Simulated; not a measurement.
C2H7GeNO: results and run times by method

C2H7GeNO (SMILES NC1O[CH]1[GeH3]) has 12 atoms, and is taken here as neutral and with spin multiplicity 1. A run at the CCSD(T)/def2-SVP level (123 basis functions) needed 51 s, on 2 threads of an AMD EPYC (Zen 3).

Neighbour distances include: Ge–C 1.96 Å, C–O 1.40 to 1.42 Å, C–N 1.42 Å, C–C 1.47 Å. Single points, computed with an electronic-structure code. Each run used 2 threads of an AMD EPYC (Zen 3).

Method   Basis                       Energy (hartree)  Correlation energy (hartree)  Wall time  Notes
MP2      def2-TZVPP (270 functions)  −2285.55202       −1.04371                      22 s       13 frozen orbitals
CCSD(T)  def2-SVP (123 functions)    −2284.92711       −0.92696                      51 s       13 frozen orbitals

No ratio is drawn from the two times, since the runs differ in settings.

Another geometry was used too. Neighbour distances include: Ge–C 1.96 Å, C–O 1.38 to 1.42 Å, C–N 1.44 Å, C–C 1.46 Å. Single point, computed with an electronic-structure code. Settings: def2-SVP (123 functions); no search from other starts. r²SCAN-D4 took 5.7 s on 2 threads of an AMD EPYC (Zen 3). Result: energy −2286.79601 hartree, HOMO–LUMO gap 7.10 eV.

The CCSD(T)/def2-SVP run was launched with:
    dft run input.yaml --threads 2 --pin off --max-ram 5220MiB --events-out events.jsonl --progress --plain --runs-dir runs

Each time is the wall time of a single run on a host shared with other jobs, which makes it rough. The times of the program are those of a development build of December 2026. Unless noted, its times include a search for a lower state from other starts. Results belong to these settings; their convergence is not shown here.
